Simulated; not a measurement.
# The cost of calculations on GaAl5P6

The system is a crystal of composition GaAl5P6. A run at the r²SCAN level (12 atoms, 8×8×2 k mesh) needed 1.7 min, on 4 threads of an Arm Neoverse V2. Every run below took under five minutes.

Cell: 12 atoms, space group P-4m2, edges of 3.894, 3.894 and 16.518 Å, angles of 90°, 20.88 Å³ per atom. Single points with forces and stress, run with an electronic-structure code. Settings: no spin polarisation. Each run used 4 threads of an Arm Neoverse V2.
- PBE (plane waves to 420 eV with PAW; 4×4×1 mesh): 1.9 s; gap 1.61 eV, pressure 0.1 GPa, largest force 0.017 eV/Å
- r²SCAN (plane waves to 500 eV with PAW; 8×8×2 mesh; also bands on a path, DOS, populations and fields on a grid): 1.7 min; gap 1.93 eV, pressure −1.5 GPa, largest force 0.074 eV/Å

No cost ratio is given, since the runs differ in settings.

The r²SCAN run was launched with `dft run input.yaml --threads 4 --pin off --max-ram 8192MiB --backend cpu --events-out ev --progress --plain --runs-dir out`.

Times are wall-clock times, each measured once on a host shared with other jobs, which makes it rough. The times of the program are those of a development build of December 2026. Gaps are read on the k mesh, which can miss the band edges. The results hold for the settings shown, and need not be converged.
